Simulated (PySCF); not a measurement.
# The cost of calculations on C5H7NO2

C5H7NO2 (SMILES COC(C#N)CC=O) has 15 atoms, and is taken here as neutral and with spin multiplicity 1. An NMR calculation at the PBE0/def2-SVP level (147 basis functions) finished in 15 s in PySCF, on 1 thread of an Arm Neoverse V1. Every run below took under a minute.

Neighbour distances: C–O 1.20 to 1.41 Å, C–N 1.14 Å, C–C 1.46 to 1.54 Å, C–H 1.09 to 1.11 Å. NMR calculations, computed with PySCF 2.14.0 (with in-house routines). Settings: density fitting. Each run used 1 thread of an Arm Neoverse V1.

| Method | Basis | Mean C shielding (ppm) | Mean H shielding (ppm) | HOMO–LUMO gap (eV) | Wall time | Notes |
| --- | --- | --- | --- | --- | --- | --- |
| OLYP | 3-21G (86 functions) | 119.2 | 28.35 | 4.18 | 12 s | also field gradients and a triplet excitation |
| PBE0 | def2-SVP (147 functions) | 100.7 | 27.38 | 6.99 | 15 s | continuum solvent, benzene |

No ratio is drawn from the two times, since the runs differ in settings.

Each time is the wall time of a single run on a host shared with other jobs, which makes it rough. The results hold for the settings shown, and need not be converged.
